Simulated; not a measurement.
# KI2: results and run times by method

KI2 has 3 atoms, and is taken here as neutral and with spin multiplicity 2. A run at the CCSD(T)/def2-TZVPP level (133 basis functions) took 18 s, on 4 threads of an Arm Neoverse V2, building on an earlier run. Every run below took under a minute.

Neighbour distances: I–I 3.30 Å, K–I 3.26 Å. Single points, run with an electronic-structure code. Settings: unrestricted; no search from other starts; core potential; started from an earlier run. Hardware for each run: 4 threads of an Arm Neoverse V2.

| Method | Basis | Energy (hartree) | Correlation energy (hartree) | Dipole (D) | Wall time | Notes |
| --- | --- | --- | --- | --- | --- | --- |
| PBE-D4 | def2-TZVP (133 functions) | −1195.20044 | – | – | 2.0 s |  |
| r²SCAN-D4 | def2-TZVP (133 functions) | −1195.64063 | – | – | 4.8 s |  |
| HF | def2-TZVP (133 functions) | −1192.58373 | – | – | 1.6 s |  |
| CAM-B3LYP-D4 | def2-TZVP (133 functions) | −1195.47238 | – | – | 3.8 s |  |
| PBE0-D4 | def2-TZVP (133 functions) | −1195.29972 | – | 9.56 | 3.9 s | also forces |
| ωB97M-V | def2-TZVP (133 functions) | −1195.37851 | – | – | 12 s |  |
| B2PLYP | def2-TZVP (133 functions) | −1194.95510 | – | – | 4.3 s | 13 frozen orbitals |
| MP2 | def2-TZVP (133 functions) | −1193.73222 | −1.14849 | – | 2.0 s | 13 frozen orbitals |
| RPA@PBE | def2-TZVP (133 functions) | −1194.03199 | −1.47350 | – | 4.1 s | 13 frozen orbitals |
| CCSD(T) | def2-TZVPP (133 functions) | −1193.70976 | −1.12603 | – | 18 s | 13 frozen orbitals |

No ratio to PBE-D4/def2-TZVP is drawn for the higher levels, because of different settings or a start from an earlier run.

The CCSD(T)/def2-TZVPP run was launched with `dft run in.yaml --threads 4 --pin off --events-out ev --progress --plain --max-ram 3916MiB`.

Times are wall-clock times, each measured once on a shared host, where other jobs can slow it. The times of the program are those of a development build of December 2026. The results hold for the settings shown, and need not be converged.
